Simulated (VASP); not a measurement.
# NbTc at 2 levels of theory: results, times and hardware

The system is a crystal of composition NbTc. A run at the r²SCAN level (4 atoms, 6×6×6 k mesh) took 2.1 min in VASP, with 1 MPI rank on an Intel Xeon.

Starting cell: 4 atoms, space group P4/mmm, edges of 4.020 Å, angles of 90°, 16.24 Å³ per atom. Relaxation of cell and atoms, computed with VASP 6.6.1. Settings: plane waves to 500 eV with PAW (Nb_sv, Tc_pv); a 7×7×7 k mesh; no spin polarisation. PBEsol took 14 min with 1 MPI rank on an AMD EPYC (Zen 5). Result: relaxed volume 15.64 Å³/atom, no gap.

Another cell: 4 atoms, space group P4/mmm, edges of 4.018 Å, angles of 90°, 16.22 Å³ per atom. Single point with forces, stress and fields on a grid, computed with VASP 6.6.1. Settings: plane waves to 550 eV with PAW (Nb_sv, Tc_pv); a 6×6×6 k mesh; no spin polarisation. r²SCAN took 2.1 min with 1 MPI rank on an Intel Xeon. Result: no gap, pressure 0.1 GPa.

The time of r²SCAN includes a first step with PBE, which took 38 s.

Each step of the r²SCAN run was launched with `mpirun -np 1 vasp_std > vasp.out`.

Times are wall-clock times, each measured once on a host shared with other jobs, which makes it rough. Results belong to these settings; their convergence is not shown here.
